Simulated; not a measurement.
How long does CCSDT(Q) take for AlSiH4?

AlSiH4 has 6 atoms, and is taken here as neutral and with spin multiplicity 4, which need not be its ground state. A run at the CCSDT(Q)/cc-pVDZ level (56 basis functions) finished in 35 s, on 1 thread of an AMD EPYC 9B14. Every run below took under a minute.

Neighbour distances: Al–Si 2.44 Å, Si–H 1.49 Å, Al–H 1.59 Å. Single points, computed with an electronic-structure code. Settings: cc-pVDZ (56 functions); unrestricted. Each one ran with 1 thread of an AMD EPYC 9B14.

Method    Energy (hartree)  Correlation energy (hartree)  Dipole (D)  Wall time  Notes
PBE       −533.81648        –                             –           3.4 s
r²SCAN    −534.05822        –                             2.24        5.5 s      also forces
HF        −532.98407        –                             –           1.1 s
B3LYP     −534.15030        –                             –           3.4 s
HSE06     −533.85680        –                             –           3.3 s
r²SCANh   −534.05410        –                             –           6.5 s
B2PLYP    −533.84331        –                             –           2.0 s      10 frozen orbitals
RPA@PBE   −533.30390        −0.35089                      –           4.9 s      10 frozen orbitals
CCSD(T)   −533.17651        −0.19244                      –           6.5 s      10 frozen orbitals; also forces
CCSDT(Q)  −533.17846        −0.19438                      –           35 s       10 frozen orbitals

No ratio to PBE is drawn for the higher levels, because of different settings or searches for a lower state. CCSDT(Q) lies 1.95 millihartree below CCSD(T).

The CCSDT(Q) run was launched with:
    dft run in.yaml --threads 1 --pin off --events-out ev --progress --plain --max-ram 2393MiB

Times are wall-clock times, each measured once on a shared host, where other jobs can slow it. The program was a development build of December 2026, and later builds may differ in speed. Unless noted, its times include a search for a lower state from other starts. The results hold for the settings shown, and need not be converged.
